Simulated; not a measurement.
# How long does CCSD(T) take for Al3Sb3?

Al3Sb3 has 6 atoms, and is taken here with a charge of +1 and with spin multiplicity 2. A run at the CCSD(T)/def2-SVP level (132 basis functions) finished in 3.4 min, on 4 threads of an Arm Neoverse N1, building on an earlier run. Every run below took under five minutes.

Neighbour distances: Sb–Sb 2.80 Å, Al–Sb 2.52 to 2.97 Å, Al–Al 2.68 Å. Single points, computed with an electronic-structure code. Settings: unrestricted; no search from other starts; core potential; started from an earlier run. Each run used 4 threads of an Arm Neoverse N1.

| Method | Basis | Energy (hartree) | Correlation energy (hartree) | Wall time | Notes |
| --- | --- | --- | --- | --- | --- |
| BLYP-D4 | def2-TZVP (261 functions) | −1447.84472 | – | 17 s |  |
| PBE-D4 | def2-TZVP (261 functions) | −1447.56246 | – | 18 s | also forces |
| B97M-V | def2-TZVP (261 functions) | −1447.74176 | – | 68 s |  |
| r²SCAN-D4 | def2-TZVP (261 functions) | −1448.14762 | – | 46 s |  |
| PBE0-D4 | def2-TZVP (261 functions) | −1447.63961 | – | 52 s |  |
| CCSD(T) | def2-SVP (132 functions) | −1443.68178 | −0.54825 | 3.4 min | 27 frozen orbitals |

No ratio to PBE-D4/def2-TZVP is drawn for the higher levels, since the runs differ in settings. ⟨S²⟩ of the unrestricted determinant reaches 1.65, against 0.75 for a pure spin state. The T1 diagnostic reaches 0.053, so coupled cluster is less dependable here than usual.

The CCSD(T)/def2-SVP run was launched with `dft run in.yaml --threads 4 --pin off --events-out ev --progress --plain --max-ram 4787MiB`.

Each time is the wall time of a single run on a shared host, where other jobs can slow it. The times of the program are those of a development build of December 2026. Results belong to these settings; their convergence is not shown here.
